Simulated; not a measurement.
# What PBE and PBE0 cost for Si2H5OBrF2

Si2H5OBrF2 has 11 atoms, and is taken here as neutral and with spin multiplicity 1. A geometry optimisation at the PBE0-D4/def2-SVP level (135 basis functions) took 93 s, on 4 threads of an Arm Neoverse V1. Every run below took under five minutes.

Neighbour distances at the start: Si–F 1.60 to 1.61 Å, Si–O 1.62 to 1.67 Å, Br–H 1.50 Å, Si–H 1.47 to 1.50 Å. No bond of normal length joins Si2H4OF2 and HBr, which come within 1.87 Å. Geometry optimisation, run with an electronic-structure code. Settings: def2-SVP (135 functions). PBE0-D4 took 93 s on 4 threads of an Arm Neoverse V1. Result: energy −3429.73705 hartree, dipole 1.49 D.

Neighbour distances at the start: Si–F 1.62 Å, Si–O 1.67 to 1.70 Å, Br–H 1.51 Å, Si–H 1.48 to 1.50 Å. No bond of normal length joins Si2H4OF2 and HBr, which come within 2.21 Å. Geometry optimisation, computed with an electronic-structure code. Settings: def2-SVP (135 functions). PBE-D4 took 97 s on 4 threads of an Arm Neoverse V1. Result: energy −3429.58830 hartree, dipole 2.81 D.

The PBE0-D4 run was launched with `dft run input.yaml --threads 4 --pin off --max-ram 5120MiB --backend cpu --events-out ev --progress --plain --runs-dir out`.

Each time is the wall time of a single run on a shared host, where other jobs can slow it. The program was a development build of December 2026, and later builds may differ in speed. Unless noted, its times include a search for a lower state from other starts. The results hold for the settings shown, and need not be converged.
